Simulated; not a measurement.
# The cost of calculations on CsVI3

The system is a crystal of composition CsVI3. A run at the r²SCAN level (5 atoms, 6×6×6 k mesh) finished in 2.1 min, on 1 thread of an Intel Xeon Platinum 8259CL (Cascade Lake). Every run below took under ten minutes.

Starting cell: 10 atoms, space group Pm-3m, edges of 5.796, 8.197 and 11.593 Å, angles of 45°, 90° and 90°, 38.95 Å³ per atom. Relaxation of cell and atoms, run with an electronic-structure code. Further output: populations. Settings: plane waves to 420 eV with PAW; a 6×6×3 k mesh; spin-polarised. PBE took 8.9 min on 1 thread of an Intel Xeon Platinum 8259CL (Cascade Lake). Result: relaxed volume 38.68 Å³/atom, gap 0.45 eV.

Another cell: 5 atoms, space group Pm-3m, edges of 5.796 Å, angles of 90°, 38.95 Å³ per atom. Single point with forces, stress and populations, computed with an electronic-structure code. Settings: plane waves to 500 eV with PAW; a 6×6×6 k mesh; spin-polarised. r²SCAN took 2.1 min on 1 thread of an Intel Xeon Platinum 8259CL (Cascade Lake). Result: gap 1.40 eV, pressure −0.1 GPa, net moment 3.00 μB.

The r²SCAN run was launched with `dft run input.yaml --threads 1 --pin off --max-ram 2560MiB --backend cpu --events-out ev --progress --plain --runs-dir out`.

Times are wall-clock times, each measured once on a host shared with other jobs, which makes it rough. The program was a development build of December 2026, and later builds may differ in speed. With spin, its times can include a search for a lower state. Gaps are read on the k mesh, which can miss the band edges. Some runs may not have reached the lowest state. The results hold for the settings shown, and need not be converged.
